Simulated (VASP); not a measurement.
Ag3HO: results and run times by method

The system is a crystal of composition Ag3HO. A run at the r²SCAN level (5 atoms, 8×8×8 k mesh) needed 2.3 min in VASP, with 1 MPI rank on an AMD EPYC (Zen 5).

Cell: 5 atoms, space group Pm-3m, edges of 3.823 Å, angles of 90°, 11.17 Å³ per atom. Single points, run with VASP 6.6.1. Settings: an 8×8×8 k mesh; no spin polarisation. Hardware for each run: 1 MPI rank on an AMD EPYC (Zen 5).

Method  Basis                   Gap (eV)  Pressure (GPa)  Wall time  Notes
LDA     PAW (Ag, H, O), 600 eV  0.04      12.4            38 s
r²SCAN  PAW (Ag, H, O), 660 eV  0.23      22.7            2.3 min    also fields on a grid

No ratio is drawn from the two times, since the runs differ in settings. The time of r²SCAN includes a first step with PBE, which took 36 s.

Each step of the r²SCAN run was launched with:
    mpirun -np 1 vasp_std > vasp.out

Each time is the wall time of a single run on a shared host, where other jobs can slow it. Gaps are read on the k mesh, which can miss the band edges. The results hold for the settings shown, and need not be converged.
